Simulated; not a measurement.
# MoCo at 4 levels of theory: results, times and hardware

The system is a crystal of composition MoCo. A relaxation of cell and atoms at the PBEsol0 level (2 atoms, 6×6×4 k mesh) finished in 6.2 min, on one NVIDIA H100 GPU and 2 threads of an AMD EPYC 7R13 (Zen 3).

Starting cell: 2 atoms, space group P-6m2, edges of 2.695, 2.695 and 4.184 Å, angles of 90°, 90° and 120°, 13.16 Å³ per atom. Relaxations of cell and atoms, run with an electronic-structure code. Settings: spin-polarised.
- LDA (plane waves to 420 eV with PAW; 11×11×7 mesh): 88 s on 2 threads of an Intel Xeon at 2.5 GHz (Skylake/Cascade Lake); relaxed volume 12.47 Å³/atom, no gap, net moment 0.00 μB
- PBE (plane waves to 420 eV with PAW; 11×11×7 mesh): 41 s on 2 threads of an Intel Xeon at 2.5 GHz (Skylake/Cascade Lake); relaxed volume 13.27 Å³/atom, no gap, net moment 0.58 μB
- r²SCAN (plane waves to 500 eV with PAW; 24×24×14 mesh; also populations): 9.3 min on 1 thread of a virtual AMD Turin (Zen 5); relaxed volume 13.14 Å³/atom, no gap, net moment 1.03 μB
- PBEsol0 (plane waves to 420 eV with PAW; 6×6×4 mesh): 6.2 min on one NVIDIA H100 GPU and 2 threads of an AMD EPYC 7R13 (Zen 3); relaxed volume 12.96 Å³/atom, no gap, net moment 1.47 μB

No ratio to PBE is drawn for r²SCAN or PBEsol0, since the runs differ in hardware and settings.

The r²SCAN run was launched with `dft run input.yaml --threads 1 --pin off --max-ram 3072MiB --backend cpu --events-out ev --progress --plain --runs-dir out`.

Each time is the wall time of a single run on a shared host, where other jobs can slow it. Other jobs may have used the GPU too. The times of the program are those of a development build of December 2026. With spin, its times can include a search for a lower state. Some runs may not have reached the lowest state. Results belong to these settings; their convergence is not shown here.
